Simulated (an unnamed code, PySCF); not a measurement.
# C3H6N2: results and run times by method

C3H6N2 (SMILES C=CC=NN) has 11 atoms, and is taken here as neutral and with spin multiplicity 1. A run at the CCSD(T)/def2-SVP level (100 basis functions) needed 9.9 s in the unnamed code, on 2 threads of an Intel Xeon at 2.7 GHz.

Neighbour distances include: N–N 1.34 Å, C–N 1.30 Å, C–C 1.35 to 1.45 Å, N–H 1.02 to 1.03 Å. Single points, run with the unnamed code. Each run used 2 threads of an Intel Xeon at 2.7 GHz.

| Method | Basis | Energy (hartree) | Correlation energy (hartree) | Wall time | Notes |
| --- | --- | --- | --- | --- | --- |
| MP2 | def2-TZVPP (239 functions) | −226.90748 | −0.90089 | 8.1 s | 5 frozen orbitals |
| CCSD(T) | def2-SVP (100 functions) | −226.55799 | −0.80926 | 9.9 s | 5 frozen orbitals |

No cost ratio is given, since the runs differ in settings.

Another geometry was used too. Neighbour distances include: N–N 1.34 Å, C–N 1.27 Å, C–C 1.33 to 1.44 Å, N–H 1.01 to 1.02 Å. TDDFT calculation with polarisability, run with PySCF 2.14.0 (with in-house routines). Settings: def2-SVPD (148 functions); density fitting; ωB97X-D (8 singlets and 3 triplets). Result: lowest singlet excitation 5.34 eV, HOMO–LUMO gap 8.91 eV.

Neighbour distances include: N–N 1.34 Å, C–N 1.27 Å, C–C 1.33 to 1.44 Å, N–H 1.01 to 1.02 Å. Single point, computed with the unnamed code. Settings: def2-SVP (100 functions); no search from other starts. r²SCAN-D4 took 1.3 s on 2 threads of an Intel Xeon at 2.7 GHz. Result: energy −227.06001 hartree.

The CCSD(T)/def2-SVP run was launched with `dft run input.yaml --threads 2 --pin off --max-ram 4350MiB --events-out events.jsonl --progress --plain --runs-dir runs`.

Times are wall-clock times, each measured once on a host shared with other jobs, which makes it rough. The unnamed code was a development build of December 2026, and later builds may differ in speed. Unless noted, its times include a search for a lower state from other starts. The results hold for the settings shown, and need not be converged.
